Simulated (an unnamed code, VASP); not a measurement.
What r²SCAN cost for MgPb2Se3

The system is a crystal of composition MgPb2Se3. A relaxation of cell and atoms at the r²SCAN+rVV10 level (6 atoms, 8×8×8 k mesh) needed 1.7 min in the unnamed code, on 2 threads of an Intel Xeon 6975P-C (Granite Rapids).

Starting cell: 6 atoms, space group Immm, edges of 7.260 Å, angles of 147°, 131.3° and 60.1°, 25.87 Å³ per atom. Relaxation of cell and atoms, run with the unnamed code. Settings: plane waves to 500 eV with PAW; an 8×8×8 k mesh; no spin polarisation. r²SCAN+rVV10 took 1.7 min on 2 threads of an Intel Xeon 6975P-C (Granite Rapids). Result: relaxed volume 26.22 Å³/atom, gap 0.82 eV.

The cell is the same as at the start above. Single point with forces and stress, run with VASP 6.6.1. Settings: plane waves to 600 eV with PAW (Mg, Pb_d, Se); a 6×6×6 k mesh; no spin polarisation; PBEsol. Result: gap 0.47 eV, pressure 0.0 GPa, largest force 0.008 eV/Å.

A busy host probably lengthened the run of PBEsol.

The r²SCAN+rVV10 run was launched with:
    dft run input.yaml --threads 2 --pin off --max-ram 2211MiB --backend cpu --events-out ev --progress --plain --runs-dir out

Each time is the wall time of a single run on a shared host, where other jobs can slow it. The times of the unnamed code are those of a development build of December 2026. Gaps are read on the k mesh, which can miss the band edges. The results hold for the settings shown, and need not be converged.
